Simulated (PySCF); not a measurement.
# C5H6OS3 at 2 levels of theory: results, times and hardware

C5H6OS3 (SMILES OCCc1csc(=S)s1) has 15 atoms, and is taken here as neutral and with spin multiplicity 1. A run at the HSE06/def2-SVP level (168 basis functions) needed 41 s in PySCF, on 1 thread of an Intel Xeon Platinum 8259CL (Cascade Lake). Every run below took under a minute.

Neighbour distances include: C–S 1.63 to 1.76 Å, C–O 1.40 Å, C–C 1.34 to 1.54 Å, O–H 0.97 Å. NMR calculation, run with PySCF 2.14.0 (with in-house routines). Settings: 6-31G* (150 functions); density fitting. CAM-B3LYP took 47 s on 1 thread of an Intel Xeon Platinum 8259CL (Cascade Lake). Result: mean C shielding 78.3 ppm, mean H shielding 29.16 ppm, HOMO–LUMO gap 6.62 eV.

Another geometry was used too. Neighbour distances include: C–S 1.62 to 1.75 Å, C–O 1.41 Å, C–C 1.34 to 1.54 Å, O–H 0.97 Å. Single point, computed with PySCF 2.14.0 (with in-house routines). Settings: def2-SVP (168 functions); density fitting. HSE06 took 41 s on 1 thread of an Intel Xeon Platinum 8259CL (Cascade Lake). Result: energy −1462.69930 hartree, HOMO–LUMO gap 3.83 eV, dipole 3.85 D.

Each time is the wall time of a single run on a host shared with other jobs, which makes it rough. Results belong to these settings; their convergence is not shown here.
